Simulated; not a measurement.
The cost of calculations on B8

B8 has 8 atoms, and is taken here with a charge of −1 and with spin multiplicity 2. A run at the CCSD(T)/def2-SVPD level (160 basis functions) needed 81 s, on 4 threads of an Arm Neoverse V1, building on an earlier run. Every run below took under five minutes.

Neighbour distances: B–B 1.55 to 1.83 Å. Single points, run with an electronic-structure code. Settings: unrestricted; no search from other starts. Hardware for each run: 4 threads of an Arm Neoverse V1.

Method     Basis                       Energy (hartree)  Correlation energy (hartree)  Wall time  Notes
PBE-D4     def2-TZVPD (296 functions)  −198.42529        –                             16 s       started from an earlier run; also forces
B97M-V     def2-TZVPD (296 functions)  −198.84346        –                             64 s       started from an earlier run
r²SCAN-D4  def2-TZVPD (296 functions)  −198.60117        –                             31 s       started from an earlier run
HF         STO-3G (40 functions)       −194.44572        –                             0.35 s
B3LYP-D4   pcseg-2 (240 functions)     −198.73759        –                             17 s       also forces
HSE06-D4   def2-TZVPD (296 functions)  −198.43421        –                             24 s       started from an earlier run
PBE0-D4    def2-TZVPD (296 functions)  −198.44825        –                             23 s       started from an earlier run
B2PLYP     def2-TZVPD (296 functions)  −198.50452        –                             31 s       8 frozen orbitals; started from an earlier run
MP2        def2-TZVPD (296 functions)  −198.08508        −0.79723                      17 s       8 frozen orbitals; started from an earlier run
CCSD(T)    def2-SVPD (160 functions)   −197.84763        −0.76265                      81 s       8 frozen orbitals; started from an earlier run

No ratio to PBE-D4/def2-TZVPD is drawn for the higher levels, since the runs differ in settings. The highest filled level lies above zero in at least one run, where the extra charge is then held only by the finite basis. ⟨S²⟩ of the unrestricted determinant reaches 0.97, against 0.75 for a pure spin state.

The CCSD(T)/def2-SVPD run was launched with:
    dft run in.yaml --threads 4 --pin off --events-out ev --progress --plain --max-ram 4787MiB

Each time is the wall time of a single run on a host shared with other jobs, which makes it rough. The program was a development build of December 2026, and later builds may differ in speed. Results belong to these settings; their convergence is not shown here.
